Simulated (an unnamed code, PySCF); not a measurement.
# C7H10 at 13 levels of theory: results, times and hardware

C7H10 (SMILES C1=CC2CCC1C2) has 17 atoms, and is taken here as neutral and with spin multiplicity 1. A run at the CCSD(T)/def2-TZVPP level (357 basis functions) took 10 s in the unnamed code, on one NVIDIA H100 GPU and 2 threads of an AMD EPYC 7R13 (Zen 3).

Neighbour distances: C–C 1.33 to 1.55 Å, C–H 1.08 to 1.09 Å. Single points, run with the unnamed code. Each run used one NVIDIA H100 GPU and 2 threads of an AMD EPYC 7R13 (Zen 3).

| Method | Basis | Energy (hartree) | Correlation energy (hartree) | HOMO–LUMO gap (eV) | Dipole (D) | Wall time | Notes |
| --- | --- | --- | --- | --- | --- | --- | --- |
| BLYP-D4 | def2-TZVPP (357 functions) | −272.70758 | – | 5.09 | – | 2.5 s |  |
| revPBE-D4 | def2-TZVPP (357 functions) | −272.79837 | – | 5.15 | – | 2.7 s |  |
| B97M-V | def2-TZVPP (357 functions) | −272.84426 | – | 5.60 | – | 3.5 s |  |
| r²SCAN-D4 | def2-TZVPP (357 functions) | −272.66410 | – | 5.53 | 0.40 | 3.1 s | also forces |
| HSE06-D4 | def2-TZVPP (357 functions) | −272.49399 | – | 6.45 | – | 4.3 s |  |
| LC-ωPBE | def2-TZVPP (357 functions) | −272.65371 | – | 12.25 | – | 2.2 s |  |
| PBE0-D4 | def2-TZVPP (357 functions) | −272.51175 | – | 7.23 | – | 2.6 s |  |
| B2PLYP | def2-TZVPP (357 functions) | −272.57081 | – | – | – | 2.6 s | 7 frozen orbitals |
| MP2 | def2-QZVPP (699 functions) | −272.20676 | −1.23860 | – | – | 4.4 s | 7 frozen orbitals |
| RPA@PBE | def2-TZVPP (357 functions) | −272.79472 | −1.90104 | – | – | 4.2 s | 7 frozen orbitals |
| CCSD(T) | def2-TZVPP (357 functions) | −272.22740 | −1.27095 | – | – | 10 s | 7 frozen orbitals |

No ratio to BLYP-D4/def2-TZVPP is drawn for the higher levels, because of different settings or a GPU on a shared host.

Neighbour distances: C–C 1.33 to 1.55 Å, C–H 1.08 to 1.09 Å. NMR calculations, computed with PySCF 2.14.0 (with in-house routines). Settings: pcSseg-2 (392 functions); density fitting. Each run used 2 threads of an Intel Xeon at 2.5 GHz.

| Method | Mean C shielding (ppm) | Mean H shielding (ppm) | HOMO–LUMO gap (eV) |
| --- | --- | --- | --- |
| KT3 | 115.5 | 28.99 | 5.14 |
| B97-2 | 114.6 | 29.01 | 6.89 |

The CCSD(T)/def2-TZVPP run was launched with `dft run in.yaml --threads 2 --pin off --events-out ev --progress --plain --max-ram 22528MiB --backend cuda --devices 0, --max-vram 18GiB`.

Each time is the wall time of a single run on a host shared with other jobs, which makes it rough. Other jobs may have used the GPU too. The unnamed code was a development build of December 2026, and later builds may differ in speed. Unless noted, its times include a search for a lower state from other starts. Results belong to these settings; their convergence is not shown here.
